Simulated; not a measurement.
# What LDA and CCSD(T) cost for C4H8O4Sn

C4H8O4Sn has 17 atoms, and is taken here as neutral and with spin multiplicity 1. A run at the CCSD(T)/def2-TZVPP level (410 basis functions) needed 47 s, on one NVIDIA H100 GPU and 5 threads of an AMD EPYC 7R13 (Zen 3).

Neighbour distances include: Sn–O 2.14 to 2.29 Å, Sn–C 2.58 Å, C–O 1.25 to 1.28 Å, C–C 1.49 Å. Single points, computed with an electronic-structure code. Settings: core potential. Each run used one NVIDIA H100 GPU and 5 threads of an AMD EPYC 7R13 (Zen 3).

| Method | Basis | Energy (hartree) | Correlation energy (hartree) | HOMO–LUMO gap (eV) | Dipole (D) | Wall time | Notes |
| --- | --- | --- | --- | --- | --- | --- | --- |
| LDA | def2-TZVPP (410 functions) | −668.80176 | – | 5.25 | – | 9.0 s |  |
| revPBE-D4 | def2-TZVPP (410 functions) | −672.66267 | – | 5.41 | – | 9.5 s |  |
| B97M-V | def2-TZVPP (410 functions) | −672.64299 | – | 6.13 | – | 8.5 s |  |
| r²SCAN-D4 | def2-TZVPP (410 functions) | −672.57026 | – | 6.02 | 1.28 | 8.0 s | also forces |
| HSE06-D4 | def2-TZVPP (410 functions) | −672.19958 | – | 7.02 | – | 10 s |  |
| PBE0-D4 | def2-TZVPP (410 functions) | −672.22445 | – | 7.79 | – | 13 s |  |
| r²SCANh-D4 | def2-TZVPP (410 functions) | −672.52925 | – | 6.92 | – | 9.0 s |  |
| B2PLYP | def2-TZVPP (410 functions) | −672.17337 | – | – | – | 11 s | 12 frozen orbitals |
| MP2 | def2-QZVPP (778 functions) | −671.47488 | −2.24240 | – | – | 12 s | 12 frozen orbitals |
| RPA@PBE | def2-TZVPP (410 functions) | −672.01937 | −2.94459 | – | – | 19 s | 12 frozen orbitals |
| CCSD(T) | def2-TZVPP (410 functions) | −671.22290 | −2.01443 | – | – | 47 s | 12 frozen orbitals |

No ratio to LDA/def2-TZVPP is drawn for the higher levels, because of different settings or a GPU on a shared host. A busy host probably lengthened several of these runs.

The CCSD(T)/def2-TZVPP run was launched with `dft run in.yaml --threads 5 --pin off --events-out ev --progress --plain --max-ram 66560MiB --backend cuda --devices 0, --max-vram 37GiB`.

Each time is the wall time of a single run on a shared host, where other jobs can slow it. Other jobs may have used the GPU too. The program was a development build of December 2026, and later builds may differ in speed. Unless noted, its times include a search for a lower state from other starts. Results belong to these settings; their convergence is not shown here.
